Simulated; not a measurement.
# How long does r²SCAN take for LaZr4O3?

The system is a crystal of composition LaZr4O3. A run at the r²SCAN level (8 atoms, 12×12×12 k mesh) needed 84 s, on 1 thread of an Intel Xeon 6975P-C (Granite Rapids). Every run below took under five minutes.

Cell: 8 atoms, space group I4/mmm, edges of 11.707 Å, angles of 163.4°, 163.4° and 23.6°, 16.45 Å³ per atom. Single points with forces and stress, computed with an electronic-structure code. Settings: a 12×12×12 k mesh; no spin polarisation. Hardware for each run: 1 thread of an Intel Xeon 6975P-C (Granite Rapids).

| Method | Basis | Gap (eV) | Pressure (GPa) | Largest force (eV/Å) | Wall time | Notes |
| --- | --- | --- | --- | --- | --- | --- |
| PBE | PAW, 420 eV | none | 0.0 | 0.008 | 2.6 min | also bands on a path, DOS, Bader charges, populations and fields on a grid |
| r²SCAN | PAW, 500 eV | none | −1.0 | 0.107 | 84 s |  |

No cost ratio is given, since the runs differ in settings.

The r²SCAN run was launched with `dft run input.yaml --threads 1 --pin off --max-ram 2560MiB --backend cpu --events-out ev --progress --plain --runs-dir out`.

Times are wall-clock times, each measured once on a host shared with other jobs, which makes it rough. The program was a development build of December 2026, and later builds may differ in speed. Results belong to these settings; their convergence is not shown here.
